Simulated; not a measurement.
# CH3ClFSi at 2 levels of theory: results, times and hardware

CH3ClFSi has 7 atoms, and is taken here with a charge of +1 and with spin multiplicity 1. A run at the r²SCAN-D4/def2-SVP level (79 basis functions) took 2.2 s, on 1 thread of an Arm Neoverse V1.

Neighbour distances: Si–C 1.92 Å, C–F 1.37 Å, Cl–H 1.28 Å, C–H 1.10 to 1.13 Å. No bond of normal length joins CH2FSi and HCl, which come within 2.16 Å. Single points, computed with an electronic-structure code. Each one ran with 1 thread of an Arm Neoverse V1.
- r²SCAN-D4 (def2-SVP, 79 functions; no search from other starts): 2.2 s; energy −888.57753 hartree
- HF (STO-3G, 31 functions): 0.16 s; energy −877.08600 hartree

No cost ratio is given, since the runs differ in settings.

The r²SCAN-D4/def2-SVP run was launched with `dft run input.yaml --threads 1 --pin off --max-ram 2610MiB --events-out events.jsonl --progress --plain --runs-dir runs`.

Times are wall-clock times, each measured once on a host shared with other jobs, which makes it rough. The program was a development build of December 2026, and later builds may differ in speed. Unless noted, its times include a search for a lower state from other starts. Results belong to these settings; their convergence is not shown here.
